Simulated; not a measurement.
# How long does CCSD(T) take for CH9GeNSi3?

CH9GeNSi3 (SMILES N#C[SiH2][SiH2][SiH2][GeH3]) has 15 atoms, and is taken here as neutral and with spin multiplicity 1. A run at the CCSD(T)/def2-SVP level (159 basis functions) took 2.4 min, on 2 threads of an Intel Xeon at 2.5 GHz (Skylake/Cascade Lake). Every run below took under five minutes.

Neighbour distances include: Ge–Si 2.38 Å, Si–Si 2.35 Å, Si–C 1.86 Å, C–N 1.17 Å. Single points, run with an electronic-structure code. Each run used 2 threads of an Intel Xeon at 2.5 GHz (Skylake/Cascade Lake).

| Method | Basis | Energy (hartree) | Correlation energy (hartree) | Wall time | Notes |
| --- | --- | --- | --- | --- | --- |
| MP2 | def2-TZVPP (362 functions) | −3040.75993 | −0.97427 | 81 s | 26 frozen orbitals |
| CCSD(T) | def2-SVP (159 functions) | −3040.02081 | −0.91644 | 2.4 min | 26 frozen orbitals |

No ratio is drawn from the two times, since the runs differ in settings.

Another geometry was used too. Neighbour distances include: Ge–Si 2.34 Å, Si–Si 2.33 Å, Si–C 1.87 Å, C–N 1.15 Å. Single point, computed with an electronic-structure code. Settings: def2-SVP (159 functions); no search from other starts. r²SCAN-D4 took 11 s on 2 threads of an Intel Xeon at 2.5 GHz (Skylake/Cascade Lake). Result: energy −3042.98273 hartree, HOMO–LUMO gap 6.04 eV.

The CCSD(T)/def2-SVP run was launched with `dft run input.yaml --threads 2 --pin off --max-ram 5220MiB --events-out events.jsonl --progress --plain --runs-dir runs`.

Times are wall-clock times, each measured once on a shared host, where other jobs can slow it. The times of the program are those of a development build of December 2026. Unless noted, its times include a search for a lower state from other starts. Results belong to these settings; their convergence is not shown here.
